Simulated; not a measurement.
How long does B3LYP take for C8H18?

C8H18 (SMILES CCC(C)CC(C)C) has 26 atoms, and is taken here as neutral and with spin multiplicity 3, which need not be its ground state. A run at the B3LYP-D4/def2-TZVP level (356 basis functions) finished in 1.8 min, on 4 threads of an Intel Xeon at 2.7 GHz. Every run below took under ten minutes.

Neighbour distances: C–C 1.53 to 1.54 Å, C–H 1.09 to 1.10 Å. Single point with forces, run with an electronic-structure code. Settings: def2-TZVP (356 functions); unrestricted. B3LYP-D4 took 1.8 min on 4 threads of an Intel Xeon at 2.7 GHz. Result: energy −315.56164 hartree, dipole 1.03 D.

Another geometry was used too. Neighbour distances: C–C 1.52 to 1.53 Å, C–H 1.09 to 1.10 Å. Single point, run with an electronic-structure code. Settings: ANO-RCC-VDZP (202 functions); unrestricted. HF took 5.2 min on 1 thread of an Arm Neoverse V1. Result: energy −313.33037 hartree.

The B3LYP-D4/def2-TZVP run was launched with:
    dft run input.yaml --threads 4 --pin off --max-ram 11264MiB --backend cpu --events-out ev --progress --plain --runs-dir out

Each time is the wall time of a single run on a host shared with other jobs, which makes it rough. The times of the program are those of a development build of December 2026. Unless noted, its times include a search for a lower state from other starts. The results hold for the settings shown, and need not be converged.
